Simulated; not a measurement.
# The cost of calculations on CH3CaGa

CH3CaGa (SMILES [CaH][CH2][Ga]) has 6 atoms, and is taken here as neutral and with spin multiplicity 1. A run at the CCSD(T)/def2-TZVPP level (157 basis functions) took 40 s, on 2 threads of an Arm Neoverse V1. Every run below took under a minute.

Neighbour distances: Ga–C 1.97 Å, Ca–C 2.41 Å, Ca–H 2.02 Å, C–H 1.10 to 1.11 Å. Single points, run with an electronic-structure code. Each one ran with 2 threads of an Arm Neoverse V1.

| Method | Basis | Energy (hartree) | Correlation energy (hartree) | HOMO–LUMO gap (eV) | Dipole (D) | Wall time | Notes |
| --- | --- | --- | --- | --- | --- | --- | --- |
| PBE0 | def2-TZVPD (154 functions) | −2641.82249 | – | 3.17 | 4.03 | 4.8 s | also forces |
| CCSD(T) | def2-TZVPP (157 functions) | −2640.23281 | −0.65749 | – | – | 40 s | 15 frozen orbitals |

No cost ratio is given, since the runs differ in settings.

The CCSD(T)/def2-TZVPP run was launched with `dft run input.yaml --threads 2 --pin off --max-ram 4350MiB --events-out events.jsonl --progress --plain --runs-dir runs`.

Each time is the wall time of a single run on a host shared with other jobs, which makes it rough. The program was a development build of December 2026, and later builds may differ in speed. Unless noted, its times include a search for a lower state from other starts. Results belong to these settings; their convergence is not shown here.
